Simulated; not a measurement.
# BH2OF3 at 3 levels of theory: results, times and hardware

BH2OF3 has 7 atoms, and is taken here as neutral and with spin multiplicity 3, which need not be its ground state. A run at the PBE0-D4/def2-TZVP level (167 basis functions) needed 2.0 s, on 4 threads of an Arm Neoverse V2.

Neighbour distances: B–F 1.34 to 1.36 Å, B–O 1.78 Å, O–H 0.97 Å. Single points, run with an electronic-structure code. Settings: def2-TZVP (167 functions); unrestricted; no search from other starts. Each one ran with 4 threads of an Arm Neoverse V2.

| Method | Energy (hartree) | Wall time | Notes |
| --- | --- | --- | --- |
| PBE-D4 | −400.48023 | 2.5 s | started from an earlier run |
| r²SCAN-D4 | −400.70252 | 4.0 s | started from an earlier run |
| PBE0-D4 | −400.46510 | 2.0 s |  |

No ratio to PBE-D4 is drawn for r²SCAN-D4 or PBE0-D4, because of different settings or a start from an earlier run.

The PBE0-D4 run was launched with `dft run in.yaml --threads 4 --pin off --events-out ev --progress --plain --max-ram 3916MiB`.

Each time is the wall time of a single run on a shared host, where other jobs can slow it. The times of the program are those of a development build of December 2026. Results belong to these settings; their convergence is not shown here.
